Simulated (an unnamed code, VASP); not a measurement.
# How long does HSE06 take for Al3BP4?

The system is a crystal of composition Al3BP4. A run at the HSE06 level (8 atoms, 4×4×2 k mesh) took 35 s in the unnamed code, on 4 threads of an Arm Neoverse V2.

Cell: 8 atoms, space group P-4m2, edges of 3.677, 3.677 and 10.779 Å, angles of 90°, 18.22 Å³ per atom. Single points with forces, stress and bands on a path, run with the unnamed code. Settings: no spin polarisation. Each one ran with 4 threads of an Arm Neoverse V2.

| Method | Basis | k mesh | Gap (eV) | Pressure (GPa) | Largest force (eV/Å) | Wall time | Notes |
| --- | --- | --- | --- | --- | --- | --- | --- |
| PBE | PAW, 420 eV | 8×8×4 | 0.98 | 1.2 | 0.159 | 7.7 s | also fields on a grid |
| r²SCAN | PAW, 500 eV | 8×8×4 | 1.25 | 0.0 | 0.003 | 10 s |  |
| HSE06 | PAW, 420 eV | 4×4×2 | 1.72 | −0.3 | 0.116 | 35 s |  |
| PBE0 | PAW, 420 eV | 4×4×2 | 2.43 | −0.4 | 0.107 | 36 s | also fields on a grid |

No ratio to PBE is drawn for r²SCAN, HSE06 or PBE0, since the runs differ in settings.

Starting cell: 8 atoms, space group P-4m2, edges of 3.691, 3.691 and 10.831 Å, angles of 90°, 18.44 Å³ per atom. Relaxation of cell and atoms, computed with VASP 6.6.1. Settings: plane waves to 550 eV with PAW (Al, B, P); a 6×6×2 k mesh; no spin polarisation; r²SCAN. Result: relaxed volume 18.16 Å³/atom, gap 1.25 eV.

The HSE06 run was launched with `dft run input.yaml --threads 4 --pin off --max-ram 6451MiB --backend cpu --events-out ev --progress --plain --runs-dir out`.

Times are wall-clock times, each measured once on a host shared with other jobs, which makes it rough. The unnamed code was a development build of December 2026, and later builds may differ in speed. Gaps are read on the k mesh, which can miss the band edges. Results belong to these settings; their convergence is not shown here.
